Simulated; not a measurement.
# GaH5SO: results and run times by method

GaH5SO has 8 atoms, and is taken here as neutral and with spin multiplicity 1. A run at the CCSD(T)/def2-TZVPP level (191 basis functions) took 78 s, on 4 threads of an Intel Xeon at 2.5 GHz.

Neighbour distances include: Ga–S 2.52 Å, Ga–O 1.91 Å, Ga–H 1.56 Å, S–H 1.34 to 1.48 Å. The geometry comes from a search for a transition state. Single points, run with an electronic-structure code. Each one ran with 4 threads of an Intel Xeon at 2.5 GHz.

| Method | Basis | Energy (hartree) | Correlation energy (hartree) | HOMO–LUMO gap (eV) | Wall time | Notes |
| --- | --- | --- | --- | --- | --- | --- |
| BLYP-D4 | def2-TZVPP (191 functions) | −2401.39750 | – | – | 9.6 s |  |
| PBE-D4 | def2-TZVPP (191 functions) | −2400.79636 | – | – | 8.6 s |  |
| B97M-V | def2-TZVPP (191 functions) | −2400.84717 | – | – | 15 s |  |
| r²SCAN-D4 | def2-TZVPP (191 functions) | −2401.26764 | – | – | 12 s |  |
| HF | STO-3G (37 functions) | −2370.77193 | – | – | 1.6 s |  |
| B3LYP-D4 | def2-TZVPP (191 functions) | −2401.42249 | – | – | 6.5 s |  |
| PBE0-D4 | def2-TZVPP (191 functions) | −2400.86726 | – | 7.78 | 6.5 s |  |
| ωB97M-V | def2-TZVPP (191 functions) | −2401.17291 | – | – | 13 s |  |
| B2PLYP | def2-TZVPP (191 functions) | −2400.79263 | – | – | 10 s | 15 frozen orbitals |
| MP2 | def2-QZVPP (366 functions) | −2399.63661 | −0.98154 | – | 45 s | 15 frozen orbitals |
| RPA@PBE | def2-TZVPP (191 functions) | −2399.66284 | −1.12541 | – | 11 s | 15 frozen orbitals |
| CCSD(T) | def2-TZVPP (191 functions) | −2399.34993 | −0.75044 | – | 78 s | 15 frozen orbitals |

On like hardware and at like settings, ωB97M-V/def2-TZVPP took about 0.90 times as long as B97M-V/def2-TZVPP, B2PLYP/def2-TZVPP about 0.69 times and CCSD(T)/def2-TZVPP about 5.4 times. A ratio under one can come from fewer iterations or a quieter host. No ratio to B97M-V/def2-TZVPP is drawn for B3LYP-D4/def2-TZVPP, MP2/def2-QZVPP or RPA@PBE/def2-TZVPP, because of different settings or possibly different loads on the hosts.

The CCSD(T)/def2-TZVPP run was launched with `dft run in.yaml --threads 4 --pin off --events-out ev --progress --plain --max-ram 9574MiB`.

Times are wall-clock times, each measured once on a host shared with other jobs, which makes it rough. The program was a development build of December 2026, and later builds may differ in speed. Unless noted, its times include a search for a lower state from other starts. Results belong to these settings; their convergence is not shown here.
